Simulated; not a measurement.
# C2FNaSe at 2 levels of theory: results, times and hardware

C2FNaSe has 5 atoms, and is taken here as neutral and with spin multiplicity 3, which need not be its ground state. A run at the r²SCAN-D4/def2-SVP level (89 basis functions) needed 5.7 s, on 1 thread of an Arm Neoverse V2. Every run below took under ten seconds.

Neighbour distances include: Na–Se 3.43 Å, C–Se 1.76 Å, Na–F 1.85 Å, Na–C 2.31 to 2.55 Å. Single points, computed with an electronic-structure code. Settings: unrestricted. Each one ran with 1 thread of an Arm Neoverse V2.
- r²SCAN-D4 (def2-SVP, 89 functions; no search from other starts): 5.7 s; energy −2739.17941 hartree
- HF (STO-3G, 42 functions): 3.9 s; energy −2706.11233 hartree

No cost ratio is given, since the runs differ in settings.

The r²SCAN-D4/def2-SVP run was launched with `dft run input.yaml --threads 1 --pin off --max-ram 2610MiB --events-out events.jsonl --progress --plain --runs-dir runs`.

Times are wall-clock times, each measured once on a host shared with other jobs, which makes it rough. The program was a development build of December 2026, and later builds may differ in speed. Unless noted, its times include a search for a lower state from other starts. The results hold for the settings shown, and need not be converged.
